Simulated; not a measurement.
# AlGeSbH3F: results and run times by method

AlGeSbH3F has 7 atoms, and is taken here as neutral and with spin multiplicity 1. A run at the r²SCAN-D4/def2-SVP level (105 basis functions) finished in 1.6 s, on 2 threads of an Intel Xeon Platinum 8375C (Ice Lake).

Neighbour distances include: Ge–Sb 2.53 Å, Al–Sb 3.06 Å, Al–Ge 2.73 Å, Al–F 1.66 Å. Single points, computed with an electronic-structure code. Hardware for each run: 2 threads of an Intel Xeon Platinum 8375C (Ice Lake).
- r²SCAN-D4 (def2-SVP, 105 functions; no search from other starts; core potential): 1.6 s; energy −2660.93944 hartree, HOMO–LUMO gap 0.88 eV
- HF (STO-3G, 62 functions): 0.79 s; energy −8641.82919 hartree

No ratio is drawn from the two times, since the runs differ in settings.

The r²SCAN-D4/def2-SVP run was launched with `dft run input.yaml --threads 2 --pin off --max-ram 4350MiB --events-out events.jsonl --progress --plain --runs-dir runs`.

Times are wall-clock times, each measured once on a shared host, where other jobs can slow it. The program was a development build of December 2026, and later builds may differ in speed. Unless noted, its times include a search for a lower state from other starts. Results belong to these settings; their convergence is not shown here.
